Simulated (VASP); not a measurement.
# Timings for In: PBE, r²SCAN and more

The system is a crystal of composition In. A relaxation of cell and atoms at the r²SCAN level (4 atoms, 4×4×4 k mesh) took 19 min in VASP, with 1 MPI rank on an Intel Xeon Platinum 8488C (Sapphire Rapids).

Starting cell: 4 atoms, space group Cmce, edges of 4.998, 4.998 and 5.087 Å, angles of 90°, 90° and 118.9°, 27.81 Å³ per atom. Relaxations of cell and atoms, run with VASP 6.6.1. Settings: plane waves to 600 eV with PAW (In_d); a 4×4×4 k mesh; no spin polarisation.

| Method | Relaxed volume (Å³/atom) | Gap (eV) | Wall time | Hardware |
| --- | --- | --- | --- | --- |
| PBE | 30.40 | none | 6.1 min | 1 MPI rank, Intel Xeon Platinum 8559C (Emerald Rapids) |
| PBEsol | 28.33 | none | 12 min | 1 MPI rank, Intel Xeon Platinum 8259CL (Cascade Lake) |
| r²SCAN | 28.97 | none | 19 min | 1 MPI rank, Intel Xeon Platinum 8488C (Sapphire Rapids) |

No ratio to PBE is drawn for r²SCAN, since the runs differ in hardware and settings. The cell relaxes to 28.97 Å³ per atom with r²SCAN, against 30.40 with PBE. The time of r²SCAN includes a first step with PBE, which took 44 s. A busy host probably lengthened the run of r²SCAN.

Each step of the r²SCAN run was launched with `mpirun -np 1 vasp_std > vasp.out`.

Times are wall-clock times, each measured once on a host shared with other jobs, which makes it rough. Results belong to these settings; their convergence is not shown here.
